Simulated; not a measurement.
# The cost of calculations on CoPt2

CoPt2 has 3 atoms, and is taken here as neutral and with spin multiplicity 6, which need not be its ground state. A run at the CCSD(T)/def2-TZVP level (125 basis functions) finished in 1.9 min, on 4 threads of an Arm Neoverse V2, building on an earlier run.

Neighbour distances: Pt–Pt 2.53 Å, Co–Pt 2.35 Å. Single points, run with an electronic-structure code. Settings: def2-TZVP (125 functions); unrestricted; core potential; started from an earlier run. Each run used 4 threads of an Arm Neoverse V2.

| Method | Energy (hartree) | Correlation energy (hartree) | Wall time | Notes |
| --- | --- | --- | --- | --- |
| BLYP-D4 | −1621.54176 | – | 12 s | no search from other starts |
| PBE-D4 | −1621.33478 | – | 13 s | no search from other starts |
| r²SCAN-D4 | −1621.55382 | – | 75 s | no search from other starts |
| BHLYP-D4 | −1621.08706 | – | 32 s | no search from other starts |
| PBE0-D4 | −1621.19489 | – | 43 s |  |
| ωB97X-V | −1621.16801 | – | 43 s | no search from other starts |
| PBE-QIDH | −1620.61749 | – | 51 s | 5 frozen orbitals; no search from other starts |
| RPA@PBE | −1619.94587 | −1.97436 | 12 s | 5 frozen orbitals; no search from other starts |
| CCSD(T) | −1619.51437 | −1.30078 | 1.9 min | 5 frozen orbitals; no search from other starts |

No ratio to PBE-D4 is drawn for the higher levels, because of different settings or a start from an earlier run. ⟨S²⟩ of the unrestricted determinant reaches 8.95, against 8.75 for a pure spin state. The T1 diagnostic reaches 0.062, so coupled cluster is less dependable here than usual.

The CCSD(T) run was launched with `dft run in.yaml --threads 4 --pin off --events-out ev --progress --plain --max-ram 3916MiB`.

Each time is the wall time of a single run on a shared host, where other jobs can slow it. The program was a development build of December 2026, and later builds may differ in speed. Unless noted, its times include a search for a lower state from other starts. Results belong to these settings; their convergence is not shown here.
